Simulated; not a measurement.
How long does r²SCAN take for C2H3BF2?

C2H3BF2 (SMILES C#CBF.F) has 8 atoms, and is taken here as neutral and with spin multiplicity 1. A run at the r²SCAN-D4/def2-SVP level (85 basis functions) needed 1.8 s, on 1 thread of an Arm Neoverse V1. Every run below took under ten seconds.

Neighbour distances include: B–F 1.31 Å, C–C 1.21 Å, B–C 1.52 Å, F–H 0.95 Å. No bond of normal length joins C2H2BF and HF, which come within 2.04 Å. Single points, run with an electronic-structure code. Hardware for each run: 1 thread of an Arm Neoverse V1.

Method     Basis                    Energy (hartree)  Wall time  Notes
r²SCAN-D4  def2-SVP (85 functions)  −302.14161        1.8 s      no search from other starts
HF         STO-3G (28 functions)    −296.91980        0.16 s

No cost ratio is given, since the runs differ in settings.

The r²SCAN-D4/def2-SVP run was launched with:
    dft run input.yaml --threads 1 --pin off --max-ram 2610MiB --events-out events.jsonl --progress --plain --runs-dir runs

Each time is the wall time of a single run on a host shared with other jobs, which makes it rough. The program was a development build of December 2026, and later builds may differ in speed. Unless noted, its times include a search for a lower state from other starts. The results hold for the settings shown, and need not be converged.
